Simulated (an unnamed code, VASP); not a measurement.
# The cost of calculations on Li3As

The system is a crystal of composition Li3As. A run at the G₀W₀@PBE level (4 atoms, 6×6×6 k mesh) needed 37 s in the unnamed code, on 2 threads of an Arm Neoverse V2.

Cell: 4 atoms, space group Fm-3m, edges of 4.319 Å, angles of 60°, 14.24 Å³ per atom. Single points, computed with the unnamed code. Settings: no spin polarisation.

| Method | Basis | k mesh | Gap (eV) | Pressure (GPa) | Wall time | Hardware | Notes |
| --- | --- | --- | --- | --- | --- | --- | --- |
| PBE | PAW, 420 eV | 6×6×6 | 1.18 | 0.5 | 0.61 s | 4 threads, Arm Neoverse V1 | also forces and stress |
| r²SCAN | PAW, 500 eV | 6×6×6 | 1.64 | 0.0 | 1.7 s | 2 threads, Arm Neoverse V1 | also forces and stress |
| HF | PAW, 420 eV | 6×6×6 | 6.85 | 3.0 | 97 s | 2 threads, Arm Neoverse V1 | also forces, stress, bands on a path and fields on a grid |
| HSE06 | PAW, 420 eV | 6×6×6 | 1.78 | −0.4 | 87 s | 2 threads, Arm Neoverse V1 | also forces, stress, bands on a path and fields on a grid |
| PBE0 | PAW, 420 eV | 6×6×6 | 2.42 | −0.4 | 87 s | 2 threads, Arm Neoverse V1 | also forces, stress and bands on a path |
| G₀W₀@HSE06 | PAW, 420 eV | 4×4×4 | 2.22 | – | 88 s | 2 threads, Arm Neoverse V2 | 214 empty bands; screening to 140 eV; contour deformation |
| G₀W₀@LDA | PAW, 420 eV | 4×4×4 | 1.88 | – | 27 s | 2 threads, Arm Neoverse V2 | 214 empty bands; screening to 140 eV; contour deformation |
| G₀W₀@PBE | PAW, 420 eV | 6×6×6 | 1.84 | – | 37 s | 2 threads, Arm Neoverse V2 | 92 empty bands; screening to 80 eV; contour deformation |

On like hardware and at like settings, HSE06 took about 0.90 times as long as HF. A ratio under one can come from fewer iterations or a quieter host. No ratio to HF is drawn for the other higher levels, since the runs differ in hardware or settings. The gap is 0.60 eV wider with HSE06 than with PBE. The 2.22 eV of G₀W₀@HSE06 is a quasiparticle gap; its starting point has 1.78 eV.

Starting cell: 4 atoms, space group Fm-3m, edges of 4.334 Å, angles of 60°, 14.39 Å³ per atom. Relaxations of cell and atoms, computed with VASP 6.6.1. Settings: a 6×6×6 k mesh; no spin polarisation.

| Method | Basis | Relaxed volume (Å³/atom) | Gap (eV) |
| --- | --- | --- | --- |
| LDA | PAW (As, Li_sv), 750 eV | 13.32 | 1.24 |
| r²SCAN | PAW (As, Li_sv), 830 eV | 14.13 | 1.71 |

Starting cell: 4 atoms, space group Fm-3m, edges of 4.319 Å, angles of 60°, 14.24 Å³ per atom. Relaxations of cell and atoms, run with the unnamed code. Settings: plane waves to 420 eV with PAW; no spin polarisation.

| Method | k mesh | Relaxed volume (Å³/atom) | Gap (eV) | Wall time | Hardware |
| --- | --- | --- | --- | --- | --- |
| PBE | 8×8×8 | 14.40 | 1.17 | 2.6 s | 1 thread, Intel Xeon 6975P-C (Granite Rapids) |
| HSE06 | 4×4×4 | 14.13 | 1.79 | 22 s | 2 threads, Arm Neoverse V1 |

No cost ratio is given, since the runs differ in hardware and settings.

The G₀W₀@PBE run was launched with `dft run input.yaml --threads 2 --pin off --max-ram 3686MiB --backend cpu --events-out ev --progress --plain --runs-dir out`.

Times are wall-clock times, each measured once on a shared host, where other jobs can slow it. The unnamed code was a development build of December 2026, and later builds may differ in speed. Gaps are read on the k mesh, which can miss the band edges. The results hold for the settings shown, and need not be converged.
